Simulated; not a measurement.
# B3As3: results and run times by method

B3As3 has 6 atoms, and is taken here as neutral and with spin multiplicity 1. A run at the CCSD(T)/def2-SVP level (138 basis functions) finished in 29 s, on 4 threads of an Arm Neoverse V2, building on an earlier run.

Neighbour distances: As–As 2.40 Å, B–As 1.89 to 2.33 Å, B–B 1.60 to 1.78 Å. Single points, computed with an electronic-structure code. Settings: no search from other starts; started from an earlier run. Each one ran with 4 threads of an Arm Neoverse V2.

| Method | Basis | Energy (hartree) | Correlation energy (hartree) | HOMO–LUMO gap (eV) | Dipole (D) | Wall time | Notes |
| --- | --- | --- | --- | --- | --- | --- | --- |
| PBE-D4 | def2-TZVP (237 functions) | −6781.08117 | – | 1.23 | 1.21 | 4.1 s | also forces |
| B97M-V | def2-TZVP (237 functions) | −6780.97809 | – | 1.46 | – | 15 s |  |
| r²SCAN-D4 | def2-TZVP (237 functions) | −6782.10972 | – | 1.35 | – | 8.0 s |  |
| PBE0-D4 | def2-TZVP (237 functions) | −6781.26853 | – | 2.62 | – | 9.5 s |  |
| B2PLYP | def2-TZVP (237 functions) | −6780.98555 | – | – | – | 11 s | 30 frozen orbitals |
| CCSD(T) | def2-SVP (138 functions) | −6776.66966 | −0.98797 | – | – | 29 s | 30 frozen orbitals |

No ratio to PBE-D4/def2-TZVP is drawn for the higher levels, since the runs differ in settings.

The CCSD(T)/def2-SVP run was launched with `dft run in.yaml --threads 4 --pin off --events-out ev --progress --plain --max-ram 4787MiB`.

Each time is the wall time of a single run on a shared host, where other jobs can slow it. The times of the program are those of a development build of December 2026. The results hold for the settings shown, and need not be converged.
